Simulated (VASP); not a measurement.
# The cost of calculations on Ca3SiO5

The system is a periodic cell of composition Ca3SiO5. A run at the r²SCAN level (27 atoms, 4×4×4 k mesh) needed 5.6 min in VASP, on one NVIDIA H100 GPU and 4 MPI ranks on an AMD EPYC 7R13 (Zen 3). Every run below took under ten minutes.

Cell: 27 atoms, space group R3m, edges of 9.595 Å, angles of 43.8°, 14.24 Å³ per atom. Single points with forces, stress and field gradients, computed with VASP 6.6.1. Settings: a 4×4×4 k mesh; no spin polarisation.

| Method | Basis | Gap (eV) | Pressure (GPa) | Largest force (eV/Å) | Wall time | Hardware |
| --- | --- | --- | --- | --- | --- | --- |
| PBE | PAW (Ca_sv, O, Si), 520 eV | 3.27 | 0.0 | 0.533 | 6.2 min | 1 × NVIDIA H100 + 1 MPI rank, AMD EPYC 7R13 (Zen 3) |
| r²SCAN | PAW (Ca_sv, O, Si), 580 eV | 3.67 | −3.0 | 0.859 | 5.6 min | 1 × NVIDIA H100 + 4 MPI ranks, AMD EPYC 7R13 (Zen 3) |

No cost ratio is given, since the runs differ in hardware and settings. The forces show that the atoms are well away from equilibrium. The time of r²SCAN includes a first step with PBE, which took 2.5 min. A busy host probably lengthened the runs of PBE and r²SCAN.

Each step of the r²SCAN run was launched with `mpirun -np 4 vasp_std > vasp.out`.

Each time is the wall time of a single run on a host shared with other jobs, which makes it rough. Other jobs may have used the GPU too. Gaps are read on the k mesh, which can miss the band edges. The results hold for the settings shown, and need not be converged.
